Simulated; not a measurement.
# KAlO3: results and run times by method

The system is a crystal of composition KAlO3. A run at the r²SCAN level (5 atoms, 8×8×8 k mesh) needed 19 s, on 1 thread of an Intel Xeon at 2.7 GHz. Every run below took under a minute.

Starting cell: 10 atoms, space group Fm-3m, edges of 6.288 Å, angles of 60°, 17.58 Å³ per atom. Relaxation of cell and atoms, computed with an electronic-structure code. Settings: plane waves to 420 eV with PAW; a 3×3×3 k mesh; no spin polarisation. PBE took 15 s on 1 thread of an Intel Xeon at 2.7 GHz. Result: relaxed volume 11.47 Å³/atom, no gap.

Another cell: 5 atoms, space group Pm-3m, edges of 3.866 Å, angles of 90°, 11.55 Å³ per atom. Single point with forces, stress and populations, run with an electronic-structure code. Settings: plane waves to 500 eV with PAW; an 8×8×8 k mesh; spin-polarised. r²SCAN took 19 s on 1 thread of an Intel Xeon at 2.7 GHz. Result: no gap, pressure −4.5 GPa, net moment 2.00 μB.

The r²SCAN run was launched with `dft run input.yaml --threads 1 --pin off --max-ram 2560MiB --backend cpu --events-out ev --progress --plain --runs-dir out`.

Times are wall-clock times, each measured once on a host shared with other jobs, which makes it rough. The times of the program are those of a development build of December 2026. With spin, its times can include a search for a lower state. Some runs may not have reached the lowest state. Results belong to these settings; their convergence is not shown here.
